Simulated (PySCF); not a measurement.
# C8H7F3O at 2 levels of theory: results, times and hardware

C8H7F3O (SMILES O=C(C1C2C=CCC21)C(F)(F)F) has 19 atoms, and is taken here as neutral and with spin multiplicity 1. An NMR calculation at the PBE0/pcSseg-1 level (239 basis functions) needed 1.7 min in PySCF, on 1 thread of an AMD EPYC.

Neighbour distances: C–F 1.32 to 1.34 Å, C–O 1.20 Å, C–C 1.34 to 1.54 Å, C–H 1.09 to 1.10 Å. NMR calculations, run with PySCF 2.14.0 (with in-house routines). Settings: density fitting.
- B97-2 (pcSseg-2, 530 functions): 97 s on 2 threads of an AMD EPYC 9R14 (Zen 4); mean C shielding 86.9 ppm, mean H shielding 27.87 ppm, HOMO–LUMO gap 5.36 eV
- PBE0 (pcSseg-1, 239 functions; continuum solvent, chloroform): 1.7 min on 1 thread of an AMD EPYC; mean C shielding 88.5 ppm, mean H shielding 27.75 ppm, HOMO–LUMO gap 5.52 eV

No cost ratio is given, since the runs differ in hardware and settings.

Each time is the wall time of a single run on a shared host, where other jobs can slow it. Results belong to these settings; their convergence is not shown here.
